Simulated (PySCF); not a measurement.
# C3F4O2 at 2 levels of theory: results, times and hardware

C3F4O2 (SMILES O=C(F)C(F)(F)C(=O)F) has 9 atoms, and is taken here as neutral and with spin multiplicity 1. An NMR calculation at the PBE0/pcSseg-1 level (153 basis functions) needed 14 s in PySCF, on 1 thread of an Arm Neoverse V2. Every run below took under a minute.

Neighbour distances: C–F 1.34 to 1.35 Å, C–O 1.17 Å, C–C 1.55 Å. NMR calculations, run with PySCF 2.14.0 (with in-house routines). Settings: density fitting.
- revPBE (def2-SVPD, 198 functions; also fields on a grid): 48 s on 1 thread of an Arm Neoverse V1; mean C shielding 55.7 ppm, HOMO–LUMO gap 4.48 eV
- PBE0 (pcSseg-1, 153 functions; also field gradients): 14 s on 1 thread of an Arm Neoverse V2; mean C shielding 43.5 ppm, HOMO–LUMO gap 7.30 eV

No ratio is drawn from the two times, since the runs differ in hardware and settings.

Times are wall-clock times, each measured once on a shared host, where other jobs can slow it. The results hold for the settings shown, and need not be converged.
